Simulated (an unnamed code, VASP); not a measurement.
# How long does HSE06 take for In4Ga4Sb4P4?

The system is an interface cell of composition In4Ga4Sb4P4. A run at the HSE06 level (16 atoms, 4×4×1 k mesh) needed 36 s in the unnamed code, on one NVIDIA H100 GPU and 2 threads of an AMD EPYC 7R13 (Zen 3).

Cell: 16 atoms, edges of 4.394, 6.214 and 17.012 Å, angles of 90°. Single points, run with the unnamed code. Settings: no spin polarisation. Each run used one NVIDIA H100 GPU and 2 threads of an AMD EPYC 7R13 (Zen 3).

| Method | Basis | k mesh | Gap (eV) | Largest force (eV/Å) | Wall time | Notes |
| --- | --- | --- | --- | --- | --- | --- |
| r²SCAN | PAW (an earlier set), 500 eV | 6×4×2 | none | 0.054 | 13 s | also forces |
| HSE06 | PAW (an earlier set), 420 eV | 4×4×1 | 0.26 | – | 36 s |  |

No cost ratio is given, since the runs differ in settings.

The cell is the same as above. Single point with forces and stress, computed with VASP 6.6.1. Settings: plane waves to 400 eV with PAW (Ga_d, In_d, P, Sb); a 6×4×2 k mesh; no spin polarisation. PBE result: no gap, largest force 0.007 eV/Å.

Times are wall-clock times, each measured once on a host shared with other jobs, which makes it rough. Other jobs may have used the GPU too. The unnamed code was a development build of December 2026, and later builds may differ in speed. Gaps lie between the cell's highest filled and lowest empty level on the k mesh. Results belong to these settings; their convergence is not shown here.
